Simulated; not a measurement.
# InAl3As4 at 2 levels of theory: results, times and hardware

The system is a periodic cell of composition InAl3As4. A run at the HSE06 level (64 atoms, 1×1×1 shifted k mesh) needed 58 s, on one NVIDIA H100 GPU and 4 threads of an AMD EPYC 7R13 (Zen 3). Every run below took under a minute.

Cell: 64 atoms, space group P1, edges of 11.545 Å, angles of 90°, 24.05 Å³ per atom. Single point with forces, populations and analysis of states, run with an electronic-structure code. Settings: plane waves to 420 eV with PAW; a 1×1×1 shifted k mesh; no spin polarisation; symmetry off. HSE06 took 58 s on one NVIDIA H100 GPU and 4 threads of an AMD EPYC 7R13 (Zen 3). Result: gap 2.63 eV, largest force 0.038 eV/Å.

Starting cell: 64 atoms, space group P1, edges of 11.555 Å, angles of 90°, 24.11 Å³ per atom. Relaxation of the atoms and part of the cell, computed with an electronic-structure code. Further output: populations and fields on a grid. Settings: plane waves to 420 eV with PAW; a 1×1×1 shifted k mesh; no spin polarisation; symmetry off. PBEsol took 20 s on one NVIDIA H100 GPU and 4 threads of an AMD EPYC 7R13 (Zen 3). Result: relaxed volume 24.05 Å³/atom, gap 1.86 eV.

The HSE06 run was launched with `dft run in.yaml --threads 4 --pin off --max-ram 61750MiB --runs-dir r --events-out ev --progress --plain --backend cuda --devices 0, --max-vram 37GiB`.

Each time is the wall time of a single run on a shared host, where other jobs can slow it. Other jobs may have used the GPU too. The times of the program are those of a development build of December 2026. Gaps are read on the k mesh, which can miss the band edges. The results hold for the settings shown, and need not be converged.
